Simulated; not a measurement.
# C4H10Cl3NTi at 7 levels of theory: results, times and hardware

C4H10Cl3NTi has 19 atoms, and is taken here as neutral and with spin multiplicity 1. A run at the MP2/def2-SVP level (205 basis functions) finished in 3.4 s, on 4 threads of an Intel Xeon 6975P-C (Granite Rapids), building on an earlier run.

Neighbour distances include: Ti–Cl 2.20 to 2.21 Å, Ti–N 1.84 Å, Ti–C 2.87 Å, C–N 1.46 to 1.47 Å. Single points, computed with an electronic-structure code. Hardware for each run: 4 threads of an Intel Xeon 6975P-C (Granite Rapids).

| Method | Basis | Energy (hartree) | Correlation energy (hartree) | HOMO–LUMO gap (eV) | Dipole (D) | Wall time | Notes |
| --- | --- | --- | --- | --- | --- | --- | --- |
| PBE-D4 | def2-TZVP (371 functions) | −2442.59462 | – | 2.32 | – | 4.1 s | no search from other starts; started from an earlier run |
| r²SCAN-D4 | def2-TZVP (371 functions) | −2443.40394 | – | 2.62 | – | 7.5 s | no search from other starts; started from an earlier run |
| HF | STO-3G (80 functions) | −2413.14581 | – | 14.11 | – | 0.45 s | no search from other starts |
| BHLYP-D4 | def2-TZVP (371 functions) | −2443.46763 | – | 6.81 | – | 11 s | no search from other starts; started from an earlier run |
| HSE06 | def2-SVP (205 functions) | −2441.85472 | – | – | 4.34 | 3.5 s | also forces |
| LC-ωPBE | def2-TZVP (371 functions) | −2442.91954 | – | 9.31 | – | 6.5 s | no search from other starts; started from an earlier run |
| MP2 | def2-SVP (205 functions) | −2439.63908 | −1.48334 | – | – | 3.4 s | 25 frozen orbitals; no search from other starts; started from an earlier run |

No ratio to PBE-D4/def2-TZVP is drawn for the higher levels, because of different settings or a start from an earlier run.

The MP2/def2-SVP run was launched with `dft run in.yaml --threads 4 --pin off --events-out ev --progress --plain --max-ram 6963MiB`.

Each time is the wall time of a single run on a host shared with other jobs, which makes it rough. The times of the program are those of a development build of December 2026. Unless noted, its times include a search for a lower state from other starts. Results belong to these settings; their convergence is not shown here.
